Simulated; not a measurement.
# What PBE0 and CCSD(T) cost for C2HClF

C2HClF (SMILES F[C-]=CCl) has 5 atoms, and is taken here with a charge of −1 and with spin multiplicity 1. A run at the CCSD(T)/def2-SVPD level (98 basis functions) needed 20 s, on 1 thread of an AMD EPYC (Zen 3). Every run below took under a minute.

Neighbour distances: C–Cl 1.91 Å, C–F 1.40 Å, C–C 1.33 Å, C–H 1.09 Å. Single points, run with an electronic-structure code. Each run used 1 thread of an AMD EPYC (Zen 3).

| Method | Basis | Energy (hartree) | Correlation energy (hartree) | HOMO–LUMO gap (eV) | Wall time | Notes |
| --- | --- | --- | --- | --- | --- | --- |
| PBE0 | def2-TZVPD (169 functions) | −636.55613 | – | 4.62 | 12 s | also forces |
| MP2 | def2-TZVPPD (182 functions) | −636.03056 | −0.76742 | – | 9.9 s | 8 frozen orbitals |
| CCSD(T) | def2-SVPD (98 functions) | −635.57878 | −0.67116 | – | 20 s | 8 frozen orbitals |

No ratio to PBE0/def2-TZVPD is drawn for MP2/def2-TZVPPD or CCSD(T)/def2-SVPD, since the runs differ in settings.

The CCSD(T)/def2-SVPD run was launched with `dft run input.yaml --threads 1 --pin off --max-ram 2610MiB --events-out events.jsonl --progress --plain --runs-dir runs`.

Times are wall-clock times, each measured once on a host shared with other jobs, which makes it rough. The program was a development build of December 2026, and later builds may differ in speed. Unless noted, its times include a search for a lower state from other starts. Results belong to these settings; their convergence is not shown here.
